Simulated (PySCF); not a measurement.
# C3H7N at 4 levels of theory: results, times and hardware

C3H7N (SMILES C=[N+]([CH2-])C) has 11 atoms, and is taken here as neutral and with spin multiplicity 1. A run at the PBE0-D3(BJ)/ma-def2-TZVP level (182 basis functions) needed 11 s in PySCF, on 1 thread of an Arm Neoverse N1. Every run below took under a minute.

Neighbour distances: C–N 1.33 to 1.47 Å, C–H 1.09 to 1.10 Å. Single points, computed with PySCF 2.14.0 (with in-house routines). Settings: ma-def2-TZVP (182 functions); density fitting. Each run used 1 thread of an Arm Neoverse N1.

| Method | Energy (hartree) | HOMO–LUMO gap (eV) | Dipole (D) | Wall time |
| --- | --- | --- | --- | --- |
| BP86-D3(BJ) | −173.28007 | 2.60 | 1.52 | 22 s |
| PBE-D3(BJ) | −173.04471 | 2.56 | 1.51 | 22 s |
| PBE0-D3(BJ) | −173.05544 | 4.18 | 1.57 | 11 s |
| ωB97X-D3(BJ) | −173.33844 | 7.84 | 1.65 | 11 s |

At the same numerical settings on the same kind of machine, PBE0-D3(BJ) took about 0.51 times as long as PBE-D3(BJ). A ratio under one can come from fewer iterations or a quieter host.

Each time is the wall time of a single run on a shared host, where other jobs can slow it. Results belong to these settings; their convergence is not shown here.
